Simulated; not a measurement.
# C6H8B2: results and run times by method

C6H8B2 (SMILES BB1C=CC=C1C=C) has 16 atoms, and is taken here as neutral and with spin multiplicity 1. A run at the r²SCAN-D4/def2-SVP level (152 basis functions) took 7.8 s, on 2 threads of an Intel Xeon at 2.5 GHz (Skylake/Cascade Lake). Every run below took under ten seconds.

Neighbour distances include: C–C 1.33 to 1.47 Å, B–C 1.58 to 1.61 Å, B–B 1.61 Å, C–H 1.08 to 1.09 Å. Single points, computed with an electronic-structure code. Hardware for each run: 2 threads of an Intel Xeon at 2.5 GHz (Skylake/Cascade Lake).

| Method | Basis | Energy (hartree) | HOMO–LUMO gap (eV) | Wall time | Notes |
| --- | --- | --- | --- | --- | --- |
| r²SCAN-D4 | def2-SVP (152 functions) | −282.65049 | 1.72 | 7.8 s | no search from other starts |
| HF | STO-3G (48 functions) | −277.69573 | – | 1.3 s |  |

No cost ratio is given, since the runs differ in settings.

The r²SCAN-D4/def2-SVP run was launched with `dft run input.yaml --threads 2 --pin off --max-ram 5220MiB --events-out events.jsonl --progress --plain --runs-dir runs`.

Each time is the wall time of a single run on a shared host, where other jobs can slow it. The program was a development build of December 2026, and later builds may differ in speed. Unless noted, its times include a search for a lower state from other starts. Results belong to these settings; their convergence is not shown here.
